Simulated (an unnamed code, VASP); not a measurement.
BaMgF4 at 2 levels of theory: results, times and hardware

The system is a periodic cell of composition BaMgF4. A relaxation of cell and atoms at the r²SCAN+rVV10 level (6 atoms, 6×6×6 k mesh) finished in 98 s in the unnamed code, on 2 threads of an Arm Neoverse V1.

Starting cell: 6 atoms, edges of 5.174 Å, angles of 97.7°, 115.8° and 115.5°, 17.22 Å³ per atom. Relaxation of cell and atoms, computed with the unnamed code. Settings: plane waves to 500 eV with PAW; a 6×6×6 k mesh; no spin polarisation. r²SCAN+rVV10 took 98 s on 2 threads of an Arm Neoverse V1. Result: relaxed volume 17.21 Å³/atom, gap 7.14 eV.

The cell is the same as at the start above. Single point with forces and stress, run with VASP 6.6.1. Settings: plane waves to 600 eV with PAW (Ba_sv, F, Mg); a 6×6×6 k mesh; no spin polarisation; PBEsol with 1 MPI rank on an Intel Xeon. Result: gap 6.38 eV, pressure 0.4 GPa, largest force 0.050 eV/Å.

The r²SCAN+rVV10 run was launched with:
    dft run input.yaml --threads 2 --pin off --max-ram 2211MiB --backend cpu --events-out ev --progress --plain --runs-dir out

Each time is the wall time of a single run on a host shared with other jobs, which makes it rough. The unnamed code was a development build of December 2026, and later builds may differ in speed. Gaps are read on the k mesh, which can miss the band edges. Results belong to these settings; their convergence is not shown here.
